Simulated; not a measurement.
# Timings for C6H5BO: HF and r²SCAN

C6H5BO (SMILES C#CC1=C(O)BC=C1) has 13 atoms, and is taken here as neutral and with spin multiplicity 1. A run at the r²SCAN-D4/def2-SVP level (137 basis functions) needed 4.8 s, on 2 threads of an Intel Xeon at 2.5 GHz (Skylake/Cascade Lake). Every run below took under ten seconds.

Neighbour distances include: C–O 1.36 Å, C–C 1.20 to 1.49 Å, B–C 1.56 to 1.57 Å, O–H 0.96 Å. Single points, computed with an electronic-structure code. Each one ran with 2 threads of an Intel Xeon at 2.5 GHz (Skylake/Cascade Lake).

| Method | Basis | Energy (hartree) | HOMO–LUMO gap (eV) | Wall time | Notes |
| --- | --- | --- | --- | --- | --- |
| r²SCAN-D4 | def2-SVP (137 functions) | −331.14756 | 1.16 | 4.8 s | no search from other starts |
| HF | STO-3G (45 functions) | −325.38757 | – | 0.96 s |  |

No cost ratio is given, since the runs differ in settings.

The r²SCAN-D4/def2-SVP run was launched with `dft run input.yaml --threads 2 --pin off --max-ram 5220MiB --events-out events.jsonl --progress --plain --runs-dir runs`.

Times are wall-clock times, each measured once on a host shared with other jobs, which makes it rough. The program was a development build of December 2026, and later builds may differ in speed. Unless noted, its times include a search for a lower state from other starts. Results belong to these settings; their convergence is not shown here.
